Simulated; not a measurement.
# What PBE and CCSD(T) cost for Sr3O3

Sr3O3 has 6 atoms, and is taken here with a charge of +1 and with spin multiplicity 2. A run at the CCSD(T)/def2-SVP level (111 basis functions) needed 2.7 min, on 4 threads of an Arm Neoverse V2, building on an earlier run. Every run below took under five minutes.

Neighbour distances: Sr–Sr 3.38 to 4.24 Å, Sr–O 2.11 to 2.47 Å. Single points, computed with an electronic-structure code. Settings: unrestricted; no search from other starts; core potential; started from an earlier run. Hardware for each run: 4 threads of an Arm Neoverse V2.

| Method | Basis | Energy (hartree) | Correlation energy (hartree) | Wall time | Notes |
| --- | --- | --- | --- | --- | --- |
| PBE-D4 | def2-TZVP (192 functions) | −317.70296 | – | 47 s |  |
| r²SCAN-D4 | def2-TZVP (192 functions) | −317.86288 | – | 27 s |  |
| PBE0-D4 | def2-TZVP (192 functions) | −317.64393 | – | 17 s |  |
| CCSD(T) | def2-SVP (111 functions) | −316.27304 | −0.83297 | 2.7 min | 3 frozen orbitals |

No ratio to PBE-D4/def2-TZVP is drawn for r²SCAN-D4/def2-TZVP, PBE0-D4/def2-TZVP or CCSD(T)/def2-SVP, because of different settings or a start from an earlier run.

The CCSD(T)/def2-SVP run was launched with `dft run in.yaml --threads 4 --pin off --events-out ev --progress --plain --max-ram 3916MiB`.

Each time is the wall time of a single run on a host shared with other jobs, which makes it rough. The program was a development build of December 2026, and later builds may differ in speed. Results belong to these settings; their convergence is not shown here.
